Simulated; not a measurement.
# CH3NSi at 6 levels of theory: results, times and hardware

CH3NSi has 6 atoms, and is taken here as neutral and with spin multiplicity 1. A run at the CCSD(T)/def2-TZVPP level (146 basis functions) needed 11 s, on 2 threads of an Arm Neoverse V2. Every run below took under a minute.

Neighbour distances: Si–C 1.73 Å, C–N 1.38 Å, N–H 1.01 Å, C–H 1.11 Å. Single points, run with an electronic-structure code. Settings: def2-TZVPP (146 functions). Each one ran with 2 threads of an Arm Neoverse V2.

| Method | Energy (hartree) | Correlation energy (hartree) | HOMO–LUMO gap (eV) | Wall time | Notes |
| --- | --- | --- | --- | --- | --- |
| PBE-D4 | −383.84647 | – | – | 1.3 s |  |
| r²SCAN-D4 | −384.02037 | – | – | 2.1 s |  |
| B3LYP-D4 | −384.13563 | – | – | 1.4 s |  |
| PBE0-D4 | −383.87271 | – | 2.97 | 1.4 s |  |
| ωB97M-V | −384.04731 | – | – | 4.8 s |  |
| CCSD(T) | −383.46312 | −0.52321 | – | 11 s | 7 frozen orbitals |

At the same numerical settings on the same kind of machine, r²SCAN-D4 took about 1.6 times as long as PBE-D4, ωB97M-V about 3.7 times and CCSD(T) about 8.1 times.

The CCSD(T) run was launched with `dft run in.yaml --threads 2 --pin off --events-out ev --progress --plain --max-ram 4352MiB`.

Each time is the wall time of a single run on a shared host, where other jobs can slow it. The times of the program are those of a development build of December 2026. Unless noted, its times include a search for a lower state from other starts. The results hold for the settings shown, and need not be converged.
